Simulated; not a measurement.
Timings for CH6AlClGe: HF and r²SCAN

CH6AlClGe has 10 atoms, and is taken here as neutral and with spin multiplicity 1. A run at the r²SCAN-D4/def2-SVP level (112 basis functions) took 1.5 s, on 2 threads of an Intel Xeon 6975P-C (Granite Rapids).

Neighbour distances include: Ge–Cl 2.30 Å, Ge–C 1.99 Å, Al–Cl 2.26 Å, Al–C 2.05 Å. No bond of normal length joins CH4AlClGe, H and H, which come within 0.80 Å. Single points, computed with an electronic-structure code. Each one ran with 2 threads of an Intel Xeon 6975P-C (Granite Rapids).

Method     Basis                     Energy (hartree)  HOMO–LUMO gap (eV)  Wall time  Notes
r²SCAN-D4  def2-SVP (112 functions)  −2820.73463       2.13                1.5 s      no search from other starts
HF         STO-3G (47 functions)     −2786.22584       –                   0.20 s

No cost ratio is given, since the runs differ in settings.

The r²SCAN-D4/def2-SVP run was launched with:
    dft run input.yaml --threads 2 --pin off --max-ram 4350MiB --events-out events.jsonl --progress --plain --runs-dir runs

Each time is the wall time of a single run on a shared host, where other jobs can slow it. The program was a development build of December 2026, and later builds may differ in speed. Unless noted, its times include a search for a lower state from other starts. Results belong to these settings; their convergence is not shown here.
